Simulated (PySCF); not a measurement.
The cost of calculations on C6H10

C6H10 (SMILES C1CC2CC1C2) has 16 atoms, and is taken here as neutral and with spin multiplicity 1. An NMR calculation at the PBE0/pcSseg-1 level (152 basis functions) finished in 15 s in PySCF, on 1 thread of an Intel Xeon Platinum 8488C (Sapphire Rapids). Every run below took under a minute.

Neighbour distances: C–C 1.53 to 1.55 Å, C–H 1.09 Å. NMR calculations, run with PySCF 2.14.0 (with in-house routines). Settings: density fitting.

Method   Basis                         Mean C shielding (ppm)  Mean H shielding (ppm)  HOMO–LUMO gap (eV)  Wall time  Hardware                                               Notes
OLYP     cc-pVDZ (134 functions)       156.6                   30.07                   8.09                19 s       1 thread, Arm Neoverse V1
PBE0     pcSseg-1 (152 functions)      150.1                   30.09                   10.09               15 s       1 thread, Intel Xeon Platinum 8488C (Sapphire Rapids)  also field gradients
ωB97X-D  aug-pcSseg-1 (246 functions)  150.5                   30.13                   11.28               49 s       1 thread, Arm Neoverse V1                              also fields on a grid

No ratio to OLYP/cc-pVDZ is drawn for PBE0/pcSseg-1 or ωB97X-D/aug-pcSseg-1, since the runs differ in hardware or settings.

Times are wall-clock times, each measured once on a shared host, where other jobs can slow it. Results belong to these settings; their convergence is not shown here.
